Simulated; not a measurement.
# CH3F4NW: results and run times by method

CH3F4NW has 10 atoms, and is taken here as neutral and with spin multiplicity 1. A run at the CCSD(T)/def2-SVP level (131 basis functions) finished in 27 s, on 2 threads of an Intel Xeon 6975P-C (Granite Rapids). Every run below took under a minute.

Neighbour distances include: W–F 1.86 to 1.89 Å, W–N 1.88 Å, C–N 1.25 Å, W–H 1.70 Å. Single points, run with an electronic-structure code. Settings: core potential. Hardware for each run: 2 threads of an Intel Xeon 6975P-C (Granite Rapids).

| Method | Basis | Energy (hartree) | Correlation energy (hartree) | Wall time | Notes |
| --- | --- | --- | --- | --- | --- |
| MP2 | def2-TZVPP (284 functions) | −560.42519 | −1.88091 | 9.0 s | 6 frozen orbitals |
| CCSD(T) | def2-SVP (131 functions) | −559.35442 | −1.46687 | 27 s | 6 frozen orbitals |

No cost ratio is given, since the runs differ in settings.

The CCSD(T)/def2-SVP run was launched with `dft run input.yaml --threads 2 --pin off --max-ram 6090MiB --events-out events.jsonl --progress --plain --runs-dir runs`.

Each time is the wall time of a single run on a shared host, where other jobs can slow it. The program was a development build of December 2026, and later builds may differ in speed. Unless noted, its times include a search for a lower state from other starts. Results belong to these settings; their convergence is not shown here.
